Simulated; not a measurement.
# The cost of calculations on C3H8SSi2

C3H8SSi2 (SMILES C#CC[SiH2]S[SiH3]) has 14 atoms, and is taken here as neutral and with spin multiplicity 1. A run at the CCSD(T)/def2-SVP level (136 basis functions) finished in 13 s, on 4 threads of an Arm Neoverse V1. Every run below took under a minute.

Neighbour distances include: Si–S 2.14 to 2.16 Å, Si–C 1.90 Å, C–C 1.21 to 1.45 Å, Si–H 1.49 Å. Single points, run with an electronic-structure code. Each one ran with 4 threads of an Arm Neoverse V1.
- MP2 (def2-TZVPP, 331 functions; 18 frozen orbitals): 8.1 s; energy −1094.62858 hartree, correlation energy −0.90128 hartree
- CCSD(T) (def2-SVP, 136 functions; 18 frozen orbitals): 13 s; energy −1094.07360 hartree, correlation energy −0.82147 hartree

No ratio is drawn from the two times, since the runs differ in settings.

Another geometry was used too. Neighbour distances include: Si–S 2.14 to 2.16 Å, Si–C 1.91 Å, C–C 1.20 to 1.44 Å, Si–H 1.45 to 1.46 Å. Single point, computed with an electronic-structure code. Settings: def2-SVP (136 functions); no search from other starts. r²SCAN-D4 took 1.8 s on 4 threads of an Arm Neoverse V1. Result: energy −1095.73630 hartree.

The CCSD(T)/def2-SVP run was launched with `dft run input.yaml --threads 4 --pin off --max-ram 7830MiB --events-out events.jsonl --progress --plain --runs-dir runs`.

Each time is the wall time of a single run on a shared host, where other jobs can slow it. The program was a development build of December 2026, and later builds may differ in speed. Unless noted, its times include a search for a lower state from other starts. The results hold for the settings shown, and need not be converged.
